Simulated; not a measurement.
# GaGeHOCl2 at 2 levels of theory: results, times and hardware

GaGeHOCl2 has 6 atoms, and is taken here as neutral and with spin multiplicity 1. A run at the r²SCAN-D4/def2-SVP level (119 basis functions) took 1.8 s, on 2 threads of an Intel Xeon 6975P-C (Granite Rapids).

Neighbour distances: Ga–Cl 2.09 Å, Ge–O 1.58 Å, Ga–O 2.18 Å, Ga–H 1.54 Å. Single points, run with an electronic-structure code. Each one ran with 2 threads of an Intel Xeon 6975P-C (Granite Rapids).
- r²SCAN-D4 (def2-SVP, 119 functions; no search from other starts): 1.8 s; energy −4997.25694 hartree, HOMO–LUMO gap 2.93 eV
- HF (STO-3G, 60 functions): 0.46 s; energy −4936.39352 hartree

No ratio is drawn from the two times, since the runs differ in settings.

The r²SCAN-D4/def2-SVP run was launched with `dft run input.yaml --threads 2 --pin off --max-ram 4350MiB --events-out events.jsonl --progress --plain --runs-dir runs`.

Times are wall-clock times, each measured once on a shared host, where other jobs can slow it. The program was a development build of December 2026, and later builds may differ in speed. Unless noted, its times include a search for a lower state from other starts. Results belong to these settings; their convergence is not shown here.
